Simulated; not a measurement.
# C2H4Si at 2 levels of theory: results, times and hardware

C2H4Si (SMILES [CH]=C[SiH2+]) has 7 atoms, and is taken here with a charge of +1 and with spin multiplicity 2. A run at the r²SCAN-D4/def2-SVP level (66 basis functions) took 8.1 s, on 1 thread of an AMD EPYC (Zen 3). Every run below took under ten seconds.

Neighbour distances: Si–C 1.91 Å, C–C 1.27 Å, Si–H 1.45 Å, C–H 1.06 to 1.10 Å. Single points, computed with an electronic-structure code. Settings: unrestricted. Hardware for each run: 1 thread of an AMD EPYC (Zen 3).

| Method | Basis | Energy (hartree) | Wall time | Notes |
| --- | --- | --- | --- | --- |
| r²SCAN-D4 | def2-SVP (66 functions) | −367.43361 | 8.1 s | no search from other starts |
| HF | STO-3G (23 functions) | −362.38996 | 1.0 s |  |

No ratio is drawn from the two times, since the runs differ in settings. ⟨S²⟩ of the unrestricted determinant reaches 1.04, against 0.75 for a pure spin state. A busy host probably lengthened the run of r²SCAN-D4/def2-SVP.

The r²SCAN-D4/def2-SVP run was launched with `dft run input.yaml --threads 1 --pin off --max-ram 2610MiB --events-out events.jsonl --progress --plain --runs-dir runs`.

Each time is the wall time of a single run on a host shared with other jobs, which makes it rough. The program was a development build of December 2026, and later builds may differ in speed. Unless noted, its times include a search for a lower state from other starts. Results belong to these settings; their convergence is not shown here.
